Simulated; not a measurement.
# How long does r²SCAN take for Li2PdAg?

The system is a crystal of composition Li2PdAg. A relaxation of cell and atoms at the r²SCAN level (4 atoms, 14×14×14 k mesh) finished in 54 s, on 1 thread of an Arm Neoverse V2. Every run below took under a minute.

Starting cell: 4 atoms, space group Fm-3m, edges of 4.284 Å, angles of 60°, 13.90 Å³ per atom. Relaxations of cell and atoms, computed with an electronic-structure code. Settings: a 14×14×14 k mesh; no spin polarisation.

| Method | Basis | Relaxed volume (Å³/atom) | Gap (eV) | Wall time | Hardware |
| --- | --- | --- | --- | --- | --- |
| PBE | PAW, 420 eV | 14.45 | none | 25 s | 1 thread, Arm Neoverse V1 |
| r²SCAN | PAW, 500 eV | 13.97 | none | 54 s | 1 thread, Arm Neoverse V2 |

No ratio is drawn from the two times, since the runs differ in hardware and settings.

The r²SCAN run was launched with `dft run input.yaml --threads 1 --pin off --max-ram 2560MiB --backend cpu --events-out ev --progress --plain --runs-dir out`.

Times are wall-clock times, each measured once on a shared host, where other jobs can slow it. The program was a development build of December 2026, and later builds may differ in speed. The results hold for the settings shown, and need not be converged.
